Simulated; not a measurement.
# ZrSiN3H9O: results and run times by method

ZrSiN3H9O has 15 atoms, and is taken here as neutral and with spin multiplicity 1. A run at the CCSD(T)/def2-TZVPP level took 12 s, on one NVIDIA H100 GPU and 2 threads of an AMD EPYC 7R13 (Zen 3). Every run below took under a minute.

Neighbour distances include: Zr–O 1.97 Å, Zr–N 2.04 Å, Si–O 1.65 Å, Si–H 1.50 Å. Single points, computed with an electronic-structure code. Settings: def2-TZVPP; core potential.

| Method | Energy (hartree) | Dipole (D) | Wall time | Hardware | Notes |
| --- | --- | --- | --- | --- | --- |
| LDA | −578.59138 | 1.34 | 2.0 s | 8 threads, Intel Xeon Platinum 8488C (Sapphire Rapids) | also forces |
| PBE-D4 | −581.38140 | 1.37 | 2.9 s | 8 threads, Intel Xeon Platinum 8488C (Sapphire Rapids) | also forces |
| B97M-V | −581.68133 | 1.47 | 7.9 s | 8 threads, Intel Xeon Platinum 8488C (Sapphire Rapids) | also forces |
| r²SCAN-D4 | −581.66813 | 1.36 | 4.7 s | 8 threads, Intel Xeon Platinum 8488C (Sapphire Rapids) | also forces |
| B3LYP-D4 | −581.86620 | 1.27 | 5.2 s | 8 threads, Intel Xeon Platinum 8488C (Sapphire Rapids) | also forces |
| PBE0-D4 | −581.38998 | 1.30 | 3.5 s | 8 threads, Intel Xeon Platinum 8488C (Sapphire Rapids) | also forces |
| ωB97M-V | −581.59242 | 1.26 | 7.3 s | 8 threads, Intel Xeon Platinum 8488C (Sapphire Rapids) | also forces |
| B2PLYP | −581.41435 | – | 4.4 s | 8 threads, Intel Xeon Platinum 8488C (Sapphire Rapids) |  |
| MP2 | −580.64693 | – | 5.2 s | 8 threads, Intel Xeon Platinum 8488C (Sapphire Rapids) |  |
| CCSD(T) | −580.73993 | – | 12 s | 1 × NVIDIA H100 + 2 threads, AMD EPYC 7R13 (Zen 3) |  |

With matching settings and hardware, r²SCAN-D4 took about 1.6 times as long as PBE-D4, and ωB97M-V about 2.5 times. No ratio to PBE-D4 is drawn for B2PLYP, MP2 or CCSD(T), since the runs differ in hardware or settings.

The MP2 run was launched with `dft run input.yaml --threads 8 --pin off --max-ram 18432MiB --backend cpu --events-out ev --progress --plain --runs-dir out`.

Each time is the wall time of a single run on a shared host, where other jobs can slow it. Other jobs may have used the GPU too. The program was a development build of December 2026, and later builds may differ in speed. Unless noted, its times include a search for a lower state from other starts. The results hold for the settings shown, and need not be converged.
